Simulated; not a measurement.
# How long does CCSD(T) take for C2H3NOS?

C2H3NOS (SMILES N#CC(O)S) has 8 atoms, and is taken here as neutral and with spin multiplicity 1. A run at the CCSD(T)/def2-TZVPP level (208 basis functions) needed 2.3 min, on 2 threads of an Arm Neoverse V1.

Neighbour distances include: C–S 1.83 Å, C–O 1.39 Å, C–N 1.15 Å, C–C 1.47 Å. Single points, run with an electronic-structure code. Each one ran with 2 threads of an Arm Neoverse V1.

| Method | Basis | Energy (hartree) | Correlation energy (hartree) | HOMO–LUMO gap (eV) | Dipole (D) | Wall time | Notes |
| --- | --- | --- | --- | --- | --- | --- | --- |
| BLYP-D4 | def2-TZVPP (208 functions) | −606.21153 | – | 5.11 | – | 2.8 s |  |
| revPBE-D4 | def2-TZVPP (208 functions) | −606.13824 | – | 5.22 | – | 2.8 s |  |
| B97M-V | def2-TZVPP (208 functions) | −606.11424 | – | 5.80 | – | 13 s |  |
| r²SCAN-D4 | def2-TZVPP (208 functions) | −606.10833 | – | 5.75 | 3.35 | 6.5 s | also forces |
| BHLYP-D4 | def2-TZVPP (208 functions) | −606.13288 | – | 9.53 | – | 5.5 s |  |
| HSE06-D4 | def2-TZVPP (208 functions) | −605.85882 | – | 6.68 | – | 5.5 s |  |
| PBE0-D4 | def2-TZVPP (208 functions) | −605.87667 | – | 7.46 | – | 3.8 s |  |
| B2PLYP | def2-TZVPP (208 functions) | −605.96912 | – | – | – | 9.0 s | 9 frozen orbitals |
| MP2 | def2-QZVPP (388 functions) | −605.39844 | −0.98523 | – | – | 25 s | 9 frozen orbitals |
| RPA@PBE | def2-TZVPP (208 functions) | −605.77748 | −1.44050 | – | – | 6.0 s | 9 frozen orbitals |
| CCSD(T) | def2-TZVPP (208 functions) | −605.37870 | −0.98543 | – | – | 2.3 min | 9 frozen orbitals |

With matching settings and hardware, B2PLYP/def2-TZVPP took about 3.2 times as long as BLYP-D4/def2-TZVPP, RPA@PBE/def2-TZVPP about 2.1 times and CCSD(T)/def2-TZVPP about 48 times. No ratio to BLYP-D4/def2-TZVPP is drawn for r²SCAN-D4/def2-TZVPP or MP2/def2-QZVPP, since the runs differ in settings.

The CCSD(T)/def2-TZVPP run was launched with `dft run in.yaml --threads 2 --pin off --events-out ev --progress --plain --max-ram 4352MiB`.

Times are wall-clock times, each measured once on a shared host, where other jobs can slow it. The program was a development build of December 2026, and later builds may differ in speed. Unless noted, its times include a search for a lower state from other starts. The results hold for the settings shown, and need not be converged.
